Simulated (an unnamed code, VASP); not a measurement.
# CsBH4 at 5 levels of theory: results, times and hardware

The system is a crystal of composition CsBH4. A run at the HSE06 level (6 atoms, 4×4×4 k mesh) needed 30 s in the unnamed code, on 4 threads of an Arm Neoverse V1.

Cell: 6 atoms, space group F-43m, edges of 5.187 Å, angles of 60°, 16.44 Å³ per atom. Single points with forces and stress, computed with the unnamed code. Settings: no spin polarisation.
- PBE (plane waves to 420 eV with PAW; 4×4×4 mesh): 0.85 s on 4 threads of an Arm Neoverse N1; gap 5.70 eV, pressure 0.7 GPa, largest force 0.101 eV/Å
- r²SCAN (plane waves to 500 eV with PAW; 6×6×6 mesh; also bands on a path and fields on a grid): 2.9 s on 4 threads of an Arm Neoverse V1; gap 6.10 eV, pressure 0.0 GPa, largest force 0.001 eV/Å
- HSE06 (plane waves to 420 eV with PAW; 4×4×4 mesh; also bands on a path and fields on a grid): 30 s on 4 threads of an Arm Neoverse V1; gap 6.91 eV, pressure 0.2 GPa, largest force 0.010 eV/Å
- PBE0 (plane waves to 420 eV with PAW; 4×4×4 mesh; also bands on a path and fields on a grid): 30 s on 4 threads of an Arm Neoverse V1; gap 7.66 eV, pressure 0.2 GPa, largest force 0.015 eV/Å

No ratio to PBE is drawn for r²SCAN, HSE06 or PBE0, since the runs differ in hardware and settings. The gap is 1.21 eV wider with HSE06 than with PBE.

Starting cell: 6 atoms, space group F-43m, edges of 5.246 Å, angles of 60°, 17.01 Å³ per atom. Relaxations of cell and atoms, run with VASP 6.6.1. Settings: a 6×6×6 k mesh; no spin polarisation. Each run used 1 MPI rank on an Intel Xeon 6975P-C (Granite Rapids).
- PBEsol (plane waves to 500 eV with PAW (B, Cs_sv, H)): relaxed volume 15.65 Å³/atom, gap 5.44 eV
- r²SCAN (plane waves to 550 eV with PAW (B, Cs_sv, H)): relaxed volume 16.43 Å³/atom, gap 6.09 eV

The HSE06 run was launched with `dft run input.yaml --threads 4 --pin off --max-ram 5529MiB --backend cpu --events-out ev --progress --plain --runs-dir out`.

Each time is the wall time of a single run on a shared host, where other jobs can slow it. The times of the unnamed code are those of a development build of December 2026. Gaps are read on the k mesh, which can miss the band edges. Results belong to these settings; their convergence is not shown here.
